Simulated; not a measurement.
# Timings for GaSiH2OCl: LDA, CCSD(T) and more

GaSiH2OCl (SMILES [Cl][Ga]1[O][SiH2]1) has 6 atoms, and is taken here as neutral and with spin multiplicity 1. A run at the CCSD(T)/def2-TZVPP level (191 basis functions) finished in 92 s, on 2 threads of an Arm Neoverse V1. Every run below took under five minutes.

Neighbour distances include: Ga–Cl 2.12 Å, Ga–Si 2.29 Å, Ga–O 1.94 Å, Si–O 1.62 Å. Single points, run with an electronic-structure code. Hardware for each run: 2 threads of an Arm Neoverse V1.

| Method | Basis | Energy (hartree) | Correlation energy (hartree) | HOMO–LUMO gap (eV) | Dipole (D) | Wall time | Notes |
| --- | --- | --- | --- | --- | --- | --- | --- |
| LDA | def2-TZVPP (191 functions) | −2744.89508 | – | 2.77 | – | 1.8 s |  |
| BLYP-D4 | def2-TZVPP (191 functions) | −2751.17480 | – | 2.82 | – | 3.1 s |  |
| B97M-V | def2-TZVPP (191 functions) | −2750.51905 | – | 3.25 | – | 13 s |  |
| r²SCAN-D4 | def2-TZVPP (191 functions) | −2751.00521 | – | 3.29 | 2.59 | 8.0 s | also forces |
| HSE06-D4 | def2-TZVPP (191 functions) | −2750.48291 | – | 3.96 | – | 5.5 s |  |
| PBE0-D4 | def2-TZVPP (191 functions) | −2750.50081 | – | 4.71 | – | 4.4 s |  |
| ωB97X-V | def2-TZVPP (191 functions) | −2750.78184 | – | 8.87 | – | 12 s |  |
| B2PLYP | def2-TZVPP (191 functions) | −2750.44427 | – | – | – | 7.5 s | 20 frozen orbitals |
| MP2 | def2-QZVPP (346 functions) | −2748.95753 | −1.05570 | – | – | 23 s | 20 frozen orbitals |
| RPA@PBE | def2-TZVPP (191 functions) | −2748.97434 | −1.21381 | – | – | 6.0 s | 20 frozen orbitals |
| CCSD(T) | def2-TZVPP (191 functions) | −2748.65267 | −0.81647 | – | – | 92 s | 20 frozen orbitals |

On like hardware and at like settings, B2PLYP/def2-TZVPP took about 4.1 times as long as LDA/def2-TZVPP, RPA@PBE/def2-TZVPP about 3.3 times and CCSD(T)/def2-TZVPP about 50 times. No ratio to LDA/def2-TZVPP is drawn for r²SCAN-D4/def2-TZVPP or MP2/def2-QZVPP, since the runs differ in settings.

The CCSD(T)/def2-TZVPP run was launched with `dft run in.yaml --threads 2 --pin off --events-out ev --progress --plain --max-ram 4352MiB`.

Each time is the wall time of a single run on a shared host, where other jobs can slow it. The times of the program are those of a development build of December 2026. Unless noted, its times include a search for a lower state from other starts. The results hold for the settings shown, and need not be converged.
